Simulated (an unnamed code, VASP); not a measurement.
# What r²SCAN cost for Ti6N6

The system is a slab of composition Ti6N6. A relaxation of the atoms at the r²SCAN level (12 atoms, 12×12×1 k mesh) took 7.2 min in the unnamed code, on 2 threads of an AMD EPYC (Zen 3).

Starting cell: 12 atoms, edges of 2.993, 2.993 and 28.440 Å, angles of 90°, 90° and 120°. Relaxation of the atoms, run with the unnamed code. Settings: plane waves to 500 eV with PAW; a 12×12×1 k mesh; no spin polarisation. r²SCAN took 7.2 min on 2 threads of an AMD EPYC (Zen 3). Result: no gap.

Another structure of this composition, at the start: 12 atoms, edges of 3.003, 3.003 and 25.617 Å, angles of 90°. Relaxation of the atoms, computed with VASP 6.6.1. Settings: plane waves to 520 eV with PAW (N, Ti_sv); a 12×12×1 k mesh; no spin polarisation; PBE. Result: no gap.

The r²SCAN run was launched with `dft run input.yaml --threads 2 --pin off --max-ram 5120MiB --backend cpu --events-out ev --progress --plain --runs-dir out`.

Each time is the wall time of a single run on a host shared with other jobs, which makes it rough. The unnamed code was a development build of December 2026, and later builds may differ in speed. The results hold for the settings shown, and need not be converged.
